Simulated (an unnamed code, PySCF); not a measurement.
C5H5Cl3O at 4 levels of theory: results, times and hardware

C5H5Cl3O (SMILES CCC(=C=O)C(Cl)(Cl)Cl) has 14 atoms, and is taken here as neutral and with spin multiplicity 1. A run at the CCSD(T)/def2-SVP level (163 basis functions) needed 63 s in the unnamed code, on 4 threads of an Arm Neoverse V2.

Neighbour distances: C–Cl 1.80 to 1.82 Å, C–O 1.16 Å, C–C 1.33 to 1.53 Å, C–H 1.10 Å. Single points, computed with the unnamed code. Each one ran with 4 threads of an Arm Neoverse V2.

Method   Basis                       Energy (hartree)  Correlation energy (hartree)  Wall time  Notes
MP2      def2-TZVPP (382 functions)  −1647.31158       −1.62242                      15 s       21 frozen orbitals
CCSD(T)  def2-SVP (163 functions)    −1646.28776       −1.37909                      63 s       21 frozen orbitals

No cost ratio is given, since the runs differ in settings.

Another geometry was used too. Neighbour distances: C–Cl 1.78 to 1.79 Å, C–O 1.16 Å, C–C 1.30 to 1.53 Å, C–H 1.09 Å. TDDFT calculation with polarisability, computed with PySCF 2.14.0 (with in-house routines). Settings: def2-SVPD (244 functions); density fitting; PBE0 (6 singlets and 2 triplets). Result: lowest singlet excitation 3.52 eV, HOMO–LUMO gap 5.47 eV.

Another geometry was used too. Neighbour distances: C–Cl 1.78 to 1.80 Å, C–O 1.16 Å, C–C 1.30 to 1.53 Å, C–H 1.09 Å. Single point, computed with the unnamed code. Settings: def2-SVP (163 functions); no search from other starts. r²SCAN-D4 took 3.0 s on 4 threads of an Arm Neoverse V2. Result: energy −1648.45896 hartree.

The CCSD(T)/def2-SVP run was launched with:
    dft run input.yaml --threads 4 --pin off --max-ram 7830MiB --events-out events.jsonl --progress --plain --runs-dir runs

Times are wall-clock times, each measured once on a shared host, where other jobs can slow it. The times of the unnamed code are those of a development build of December 2026. Unless noted, its times include a search for a lower state from other starts. Results belong to these settings; their convergence is not shown here.
